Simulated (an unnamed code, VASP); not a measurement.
# The cost of calculations on Na2Ca2Si3O9

The system is a periodic cell of composition Na2Ca2Si3O9. A run at the r²SCAN level (32 atoms, 3×3×3 k mesh) took 2.4 min in the unnamed code, on 1 thread of an Arm Neoverse V2.

Cell: 32 atoms, space group R3m, edges of 7.595 Å, angles of 88.8°, 13.68 Å³ per atom. Single points with forces, stress, populations, fields on a grid and field gradients, run with the unnamed code. Settings: a 3×3×3 k mesh; no spin polarisation. Hardware for each run: 1 thread of an Arm Neoverse V2.

| Method | Basis | Gap (eV) | Pressure (GPa) | Largest force (eV/Å) | Wall time |
| --- | --- | --- | --- | --- | --- |
| PBE | PAW, 420 eV | 4.22 | −0.2 | 0.156 | 77 s |
| r²SCAN | PAW, 500 eV | 4.82 | −4.3 | 0.573 | 2.4 min |

No cost ratio is given, since the runs differ in settings.

The cell is the same as above. Single point with forces, stress and field gradients, computed with VASP 6.6.1. Settings: plane waves to 580 eV with PAW (Ca_sv, Na_pv, O, Si); a 3×3×3 k mesh; no spin polarisation. r²SCAN result: gap 4.82 eV, pressure −4.1 GPa, largest force 0.536 eV/Å.

The forces show that the atoms are well away from equilibrium.

The r²SCAN (unnamed code) run was launched with `dft run input.yaml --threads 1 --pin off --max-ram 2560MiB --backend cpu --events-out ev --progress --plain --runs-dir out`.

Each time is the wall time of a single run on a host shared with other jobs, which makes it rough. The unnamed code was a development build of December 2026, and later builds may differ in speed. Gaps are read on the k mesh, which can miss the band edges. The results hold for the settings shown, and need not be converged.
